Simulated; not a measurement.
# How long does r²SCAN take for CHAlOS?

CHAlOS (SMILES [CH]1=[S]2[O][Al]12) has 5 atoms, and is taken here as neutral and with spin multiplicity 3, which need not be its ground state. A run at the r²SCAN-D4/def2-SVP level (69 basis functions) needed 4.2 s, on 1 thread of an Arm Neoverse V1. Every run below took under ten seconds.

Neighbour distances include: Al–S 2.51 Å, S–O 1.65 Å, C–S 1.72 Å, Al–O 1.74 Å. Single points, run with an electronic-structure code. Settings: unrestricted. Each run used 1 thread of an Arm Neoverse V1.
- r²SCAN-D4 (def2-SVP, 69 functions; no search from other starts): 4.2 s; energy −754.07666 hartree
- HF (STO-3G, 29 functions): 0.25 s; energy −743.92765 hartree

No ratio is drawn from the two times, since the runs differ in settings.

The r²SCAN-D4/def2-SVP run was launched with `dft run input.yaml --threads 1 --pin off --max-ram 2610MiB --events-out events.jsonl --progress --plain --runs-dir runs`.

Each time is the wall time of a single run on a host shared with other jobs, which makes it rough. The program was a development build of December 2026, and later builds may differ in speed. Unless noted, its times include a search for a lower state from other starts. Results belong to these settings; their convergence is not shown here.
